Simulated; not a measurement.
# What PBE and CCSD(T) cost for KBi2

KBi2 has 3 atoms, and is taken here with a charge of +1 and with spin multiplicity 1. A run at the CCSD(T)/def2-TZVPP level (133 basis functions) took 23 s, on 4 threads of an Intel Xeon at 2.7 GHz, building on an earlier run. Every run below took under a minute.

Neighbour distances: Bi–Bi 2.75 Å, K–Bi 3.48 to 3.50 Å. Single points, computed with an electronic-structure code. Settings: no search from other starts; core potential; started from an earlier run. Hardware for each run: 4 threads of an Intel Xeon at 2.7 GHz.

| Method | Basis | Energy (hartree) | Correlation energy (hartree) | HOMO–LUMO gap (eV) | Wall time | Notes |
| --- | --- | --- | --- | --- | --- | --- |
| PBE-D4 | def2-TZVP (133 functions) | −1028.92058 | – | 1.49 | 1.6 s |  |
| r²SCAN-D4 | def2-TZVP (133 functions) | −1029.23614 | – | 1.68 | 3.2 s |  |
| PBE0-D4 | def2-TZVP (133 functions) | −1028.90694 | – | 2.76 | 2.2 s |  |
| CCSD(T) | def2-TZVPP (133 functions) | −1027.14726 | −0.99347 | – | 23 s | 13 frozen orbitals |

No ratio to PBE-D4/def2-TZVP is drawn for r²SCAN-D4/def2-TZVP, PBE0-D4/def2-TZVP or CCSD(T)/def2-TZVPP, because of different settings or a start from an earlier run.

The CCSD(T)/def2-TZVPP run was launched with `dft run in.yaml --threads 4 --pin off --events-out ev --progress --plain --max-ram 3916MiB`.

Each time is the wall time of a single run on a shared host, where other jobs can slow it. The program was a development build of December 2026, and later builds may differ in speed. The results hold for the settings shown, and need not be converged.
